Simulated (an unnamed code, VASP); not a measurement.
# What PBE and B3LYP cost for Pt

The system is a crystal of composition Pt. A relaxation of cell and atoms at the B3LYP level (2 atoms, 6×6×3 k mesh) needed 50 s in the unnamed code, on one NVIDIA H100 GPU and 2 threads of an AMD EPYC 7R13 (Zen 3).

Starting cell: 2 atoms, space group P6_3/mmc, edges of 2.761, 2.761 and 4.792 Å, angles of 90°, 90° and 120°, 15.81 Å³ per atom. Relaxations of cell and atoms, run with the unnamed code. Settings: no spin polarisation.

| Method | Basis | k mesh | Relaxed volume (Å³/atom) | Gap (eV) | Wall time | Hardware | Notes |
| --- | --- | --- | --- | --- | --- | --- | --- |
| PBE | PAW, 420 eV | 11×11×6 | 15.76 | none | 5.4 s | 2 threads, Arm Neoverse V2 | also fields on a grid |
| r²SCAN | PAW, 500 eV | 18×18×10 | 15.41 | none | 93 s | 1 thread, Arm Neoverse V2 | also fields on a grid |
| B3LYP | PAW, 420 eV | 6×6×3 | 16.03 | none | 50 s | 1 × NVIDIA H100 + 2 threads, AMD EPYC 7R13 (Zen 3) |  |
| HSE06 | PAW, 420 eV | 6×6×3 | 15.17 | none | 26 s | 1 × NVIDIA H100 + 2 threads, AMD EPYC 7R13 (Zen 3) | also fields on a grid |
| PBEsol0 | PAW, 420 eV | 6×6×3 | 14.79 | none | 41 s | 1 × NVIDIA H100 + 2 threads, AMD EPYC 7R13 (Zen 3) |  |

No ratio to PBE is drawn for the higher levels, since the runs differ in hardware and settings. A busy host probably lengthened the run of HSE06.

The cell is the same as at the start above. Single points with forces and stress, run with VASP 6.6.1. Settings: plane waves to 520 eV with PAW (Pt); a 6×6×3 k mesh; no spin polarisation.

| Method | Gap (eV) | Pressure (GPa) | Hardware | Notes |
| --- | --- | --- | --- | --- |
| PBEsol | none | −12.3 | 1 MPI rank, Intel Xeon Platinum 8259CL (Cascade Lake) | also fields on a grid |
| r²SCAN | none | −7.1 | 1 MPI rank, Intel Xeon Platinum 8259CL (Cascade Lake) |  |
| HF | none | −1.8 | 1 MPI rank, Intel Xeon 6975P-C (Granite Rapids) |  |
| PBE0 | none | −10.3 | 1 MPI rank, Intel Xeon Platinum 8259CL (Cascade Lake) | also fields on a grid |

Each step of the PBE0 run was launched with `mpirun -np 1 vasp_std > vasp.out`.

Each time is the wall time of a single run on a shared host, where other jobs can slow it. Other jobs may have used the GPU too. The times of the unnamed code are those of a development build of December 2026. The results hold for the settings shown, and need not be converged.
